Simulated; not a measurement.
C3H9ClInN at 8 levels of theory: results, times and hardware

C3H9ClInN (SMILES CC[N](C)[InH][Cl]) has 15 atoms, and is taken here as neutral and with spin multiplicity 1. A run at the CCSD(T)/def2-TZVPP level (342 basis functions) needed 25 s, on one NVIDIA H100 GPU and 2 threads of an AMD EPYC 7R13 (Zen 3). Every run below took under a minute.

Neighbour distances include: In–Cl 2.34 Å, In–N 2.00 Å, C–N 1.44 to 1.45 Å, C–C 1.52 Å. Single points, run with an electronic-structure code. Settings: core potential. Hardware for each run: one NVIDIA H100 GPU and 2 threads of an AMD EPYC 7R13 (Zen 3).

Method     Basis                       Energy (hartree)  Correlation energy (hartree)  HOMO–LUMO gap (eV)  Dipole (D)  Wall time  Notes
PBE-D4     def2-TZVPP (342 functions)  −824.52898        –                             3.29                3.00        14 s       also forces
r²SCAN-D4  def2-TZVPP (342 functions)  −824.88057        –                             3.72                3.08        15 s       also forces
B3LYP-D4   def2-TZVPP (342 functions)  −825.05335        –                             4.70                3.01        13 s       also forces
PBE0-D4    def2-TZVPP (342 functions)  −824.58950        –                             5.14                –           12 s
ωB97X-V    def2-TZVPP (342 functions)  −824.80621        –                             9.17                –           15 s
B2PLYP     def2-TZVPP (342 functions)  −824.43857        –                             –                   –           12 s       13 frozen orbitals
MP2        def2-QZVPP (650 functions)  −823.61855        −1.47685                      –                   –           11 s       13 frozen orbitals
CCSD(T)    def2-TZVPP (342 functions)  −823.43938        −1.32045                      –                   –           25 s       13 frozen orbitals

No ratio to PBE-D4/def2-TZVPP is drawn for the higher levels, because of different settings or a GPU on a shared host.

The CCSD(T)/def2-TZVPP run was launched with:
    dft run in.yaml --threads 2 --pin off --events-out ev --progress --plain --max-ram 32768MiB --backend cuda --devices 0, --max-vram 18GiB

Each time is the wall time of a single run on a host shared with other jobs, which makes it rough. Other jobs may have used the GPU too. The times of the program are those of a development build of December 2026. Unless noted, its times include a search for a lower state from other starts. The results hold for the settings shown, and need not be converged.
